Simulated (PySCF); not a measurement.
# C5HNO3: results and run times by method

C5HNO3 (SMILES N#CC1=CC(=O)OC1=O) has 10 atoms, and is taken here as neutral and with spin multiplicity 1. An NMR calculation at the PBE0/pcSseg-1 level (158 basis functions) finished in 31 s in PySCF, on 1 thread of an Arm Neoverse N1. Every run below took under a minute.

Neighbour distances: C–O 1.19 to 1.38 Å, C–N 1.14 Å, C–C 1.34 to 1.51 Å, C–H 1.07 Å. NMR calculations with field gradients, run with PySCF 2.14.0 (with in-house routines). Settings: pcSseg-1 (158 functions); density fitting. Each one ran with 1 thread of an Arm Neoverse N1.
- PBE0 (also fields on a grid): 31 s; mean C shielding 41.3 ppm, mean H shielding 24.52 ppm, HOMO–LUMO gap 5.20 eV
- ωB97X-D: 30 s; mean C shielding 40.5 ppm, mean H shielding 24.59 ppm, HOMO–LUMO gap 8.86 eV

No cost ratio is given, since the runs differ in settings.

Times are wall-clock times, each measured once on a host shared with other jobs, which makes it rough. Results belong to these settings; their convergence is not shown here.
